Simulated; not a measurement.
Timings for C2H6FSi: HF and r²SCAN

C2H6FSi (SMILES CC(F)[SiH2]) has 10 atoms, and is taken here as neutral and with spin multiplicity 2. A run at the r²SCAN-D4/def2-SVP level (90 basis functions) needed 3.9 s, on 1 thread of an Intel Xeon Platinum 8259CL (Cascade Lake).

Neighbour distances include: Si–C 1.92 Å, C–F 1.39 Å, C–C 1.52 Å, Si–H 1.46 Å. Single points, run with an electronic-structure code. Settings: unrestricted. Each run used 1 thread of an Intel Xeon Platinum 8259CL (Cascade Lake).

Method     Basis                    Energy (hartree)  Wall time  Notes
r²SCAN-D4  def2-SVP (90 functions)  −468.74326        3.9 s      no search from other starts
HF         STO-3G (30 functions)    −461.88859        0.36 s

No cost ratio is given, since the runs differ in settings.

The r²SCAN-D4/def2-SVP run was launched with:
    dft run input.yaml --threads 1 --pin off --max-ram 2610MiB --events-out events.jsonl --progress --plain --runs-dir runs

Each time is the wall time of a single run on a host shared with other jobs, which makes it rough. The program was a development build of December 2026, and later builds may differ in speed. Unless noted, its times include a search for a lower state from other starts. Results belong to these settings; their convergence is not shown here.
